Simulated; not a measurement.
# The cost of calculations on GaBSnSiH4

GaBSnSiH4 has 8 atoms, and is taken here as neutral and with spin multiplicity 1. A run at the r²SCAN-D4/def2-SVP level (110 basis functions) needed 1.2 s, on 2 threads of an Intel Xeon 6975P-C (Granite Rapids). Every run below took under ten seconds.

Neighbour distances: Sn–Si 2.52 Å, B–Si 1.92 Å, B–H 1.17 to 1.20 Å. No bond of normal length joins BSnSiH2, Ga, H and H, which come within 2.33 Å. Single points, run with an electronic-structure code. Hardware for each run: 2 threads of an Intel Xeon 6975P-C (Granite Rapids).
- r²SCAN-D4 (def2-SVP, 110 functions; no search from other starts; core potential): 1.2 s; energy −2455.42520 hartree, HOMO–LUMO gap 1.52 eV
- HF (STO-3G, 63 functions): 3.3 s; energy −8176.12188 hartree

No ratio is drawn from the two times, since the runs differ in settings.

The r²SCAN-D4/def2-SVP run was launched with `dft run input.yaml --threads 2 --pin off --max-ram 4350MiB --events-out events.jsonl --progress --plain --runs-dir runs`.

Times are wall-clock times, each measured once on a host shared with other jobs, which makes it rough. The program was a development build of December 2026, and later builds may differ in speed. Unless noted, its times include a search for a lower state from other starts. The results hold for the settings shown, and need not be converged.
